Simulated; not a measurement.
# Timings for In5Ga3N8: PBEsol and HSE06

The system is a periodic cell of composition In5Ga3N8. A run at the HSE06 level (64 atoms, 1×1×1 k mesh) took 4.9 min, on 7 threads of an Arm Neoverse V2. Every run below took under ten minutes.

Cell: 64 atoms, space group P1, edges of 9.602 Å, angles of 90°, 13.83 Å³ per atom. Single point with forces, populations and analysis of states, run with an electronic-structure code. Settings: plane waves to 420 eV with PAW; a 1×1×1 k mesh; no spin polarisation. HSE06 took 4.9 min on 7 threads of an Arm Neoverse V2. Result: gap 1.21 eV, largest force 0.172 eV/Å.

Starting cell: 64 atoms, space group P1, edges of 9.602 Å, angles of 90°, 13.83 Å³ per atom. Its atoms' positions may differ from those above. Relaxation of the atoms and part of the cell, run with an electronic-structure code. Further output: populations. Settings: plane waves to 420 eV with PAW; a 1×1×1 shifted k mesh; no spin polarisation; symmetry off. PBEsol took 81 s on 7 threads of an Arm Neoverse V2. Result: relaxed volume 13.83 Å³/atom, gap 1.56 eV.

The HSE06 run was launched with `dft run in.yaml --threads 7 --pin off --max-ram 13300MiB --runs-dir r --events-out ev --progress --plain`.

Each time is the wall time of a single run on a shared host, where other jobs can slow it. The times of the program are those of a development build of December 2026. Gaps are read on the k mesh, which can miss the band edges. Results belong to these settings; their convergence is not shown here.
